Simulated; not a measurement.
# C8: results and run times by method

The system is a sheet of composition C8. A run at the r²SCAN level (8 atoms, 24×24×1 k mesh) finished in 10 s, on 8 threads of an Arm Neoverse N1. Every run below took under a minute.

Cell: 8 atoms, edges of 2.461, 2.461 and 23.062 Å, angles of 90°, 90° and 120°. Single points with analysis of states, run with an electronic-structure code. Settings: a 24×24×1 k mesh; no spin polarisation. Hardware for each run: 8 threads of an Arm Neoverse N1.

| Method | Basis | Gap (eV) | Wall time |
| --- | --- | --- | --- |
| LDA | PAW, 420 eV | none | 4.8 s |
| PBE | PAW, 420 eV | none | 4.9 s |
| r²SCAN | PAW, 500 eV | none | 10 s |

No ratio to PBE is drawn for r²SCAN, since the runs differ in settings.

The r²SCAN run was launched with `dft run input.yaml --threads 8 --pin off --max-ram 14336MiB --backend cpu --events-out ev --progress --plain --runs-dir out`.

Each time is the wall time of a single run on a shared host, where other jobs can slow it. The program was a development build of December 2026, and later builds may differ in speed. Results belong to these settings; their convergence is not shown here.
